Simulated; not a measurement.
# How long does CCSD(T) take for C4H5FN2Si?

C4H5FN2Si (SMILES Fc1nccnc1[SiH3]) has 13 atoms, and is taken here as neutral and with spin multiplicity 1. A run at the CCSD(T)/def2-SVP level (141 basis functions) finished in 16 s, on 2 threads of an Intel Xeon 6975P-C (Granite Rapids). Every run below took under a minute.

Neighbour distances include: Si–C 1.90 Å, C–F 1.33 Å, C–N 1.31 to 1.34 Å, C–C 1.40 to 1.41 Å. Single points, run with an electronic-structure code. Each one ran with 2 threads of an Intel Xeon 6975P-C (Granite Rapids).
- MP2 (def2-TZVPP, 329 functions; 12 frozen orbitals): 11 s; energy −653.16209 hartree, correlation energy −1.38046 hartree
- CCSD(T) (def2-SVP, 141 functions; 12 frozen orbitals): 16 s; energy −652.45613 hartree, correlation energy −1.19750 hartree

No ratio is drawn from the two times, since the runs differ in settings.

Another geometry was used too. Neighbour distances include: Si–C 1.90 Å, C–F 1.34 Å, C–N 1.31 to 1.33 Å, C–C 1.39 to 1.40 Å. Single point, run with an electronic-structure code. Settings: def2-SVP (141 functions); no search from other starts. r²SCAN-D4 took 1.6 s on 2 threads of an Intel Xeon 6975P-C (Granite Rapids). Result: energy −653.67203 hartree, HOMO–LUMO gap 3.65 eV.

The CCSD(T)/def2-SVP run was launched with `dft run input.yaml --threads 2 --pin off --max-ram 5220MiB --events-out events.jsonl --progress --plain --runs-dir runs`.

Times are wall-clock times, each measured once on a shared host, where other jobs can slow it. The times of the program are those of a development build of December 2026. Unless noted, its times include a search for a lower state from other starts. The results hold for the settings shown, and need not be converged.
